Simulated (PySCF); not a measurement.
# C3H5F2S: results and run times by method

C3H5F2S (SMILES CC([S-])C(F)F) has 11 atoms, and is taken here with a charge of −1 and with spin multiplicity 1. A TDDFT calculation at the PBE0/def2-SVPD level (173 basis functions) finished in 17 s in PySCF, on 1 thread of an Arm Neoverse V2. Every run below took under a minute.

Neighbour distances: C–S 1.81 Å, C–F 1.36 to 1.39 Å, C–C 1.52 Å, C–H 1.09 to 1.10 Å. TDDFT calculations with polarisability, computed with PySCF 2.14.0 (with in-house routines). Settings: density fitting.

| Method | Basis | Lowest singlet excitation (eV) | HOMO–LUMO gap (eV) | Wall time | Hardware | Notes |
| --- | --- | --- | --- | --- | --- | --- |
| BLYP | pcseg-1 (113 functions) | 3.82 | 3.76 | 11 s | 1 thread, Arm Neoverse V1 | 1 singlet and 5 triplets |
| BP86 | def2-SVPD (173 functions) | 4.34 | 4.36 | 11 s | 1 thread, Arm Neoverse V1 | 3 singlets; continuum solvent, chloroform |
| PBE0 | def2-SVPD (173 functions) | 3.87 | 4.79 | 17 s | 1 thread, Arm Neoverse V2 | 6 singlets and 2 triplets |

No ratio to BLYP/pcseg-1 is drawn for PBE0/def2-SVPD, since the runs differ in hardware and settings.

Times are wall-clock times, each measured once on a host shared with other jobs, which makes it rough. The results hold for the settings shown, and need not be converged.
